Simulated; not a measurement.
# The cost of calculations on CdGeP2

The system is a crystal of composition CdGeP2. A run at the r²SCAN level (8 atoms, 6×4×4 k mesh) needed 40 s, on 2 threads of an Arm Neoverse V2. Every run below took under a minute.

Cell: 8 atoms, space group Pmn2_1, edges of 3.994, 8.078 and 5.652 Å, angles of 90°, 22.79 Å³ per atom. Single points with forces, stress and bands on a path, computed with an electronic-structure code. Settings: a 6×4×4 k mesh; no spin polarisation. Each run used 2 threads of an Arm Neoverse V2.
- PBE (plane waves to 420 eV with PAW): 21 s; no gap, pressure 1.9 GPa, largest force 0.226 eV/Å
- r²SCAN (plane waves to 500 eV with PAW): 40 s; no gap, pressure 0.0 GPa, largest force 0.004 eV/Å

No ratio is drawn from the two times, since the runs differ in settings.

The r²SCAN run was launched with `dft run input.yaml --threads 2 --pin off --max-ram 3686MiB --backend cpu --events-out ev --progress --plain --runs-dir out`.

Each time is the wall time of a single run on a host shared with other jobs, which makes it rough. The times of the program are those of a development build of December 2026. Results belong to these settings; their convergence is not shown here.
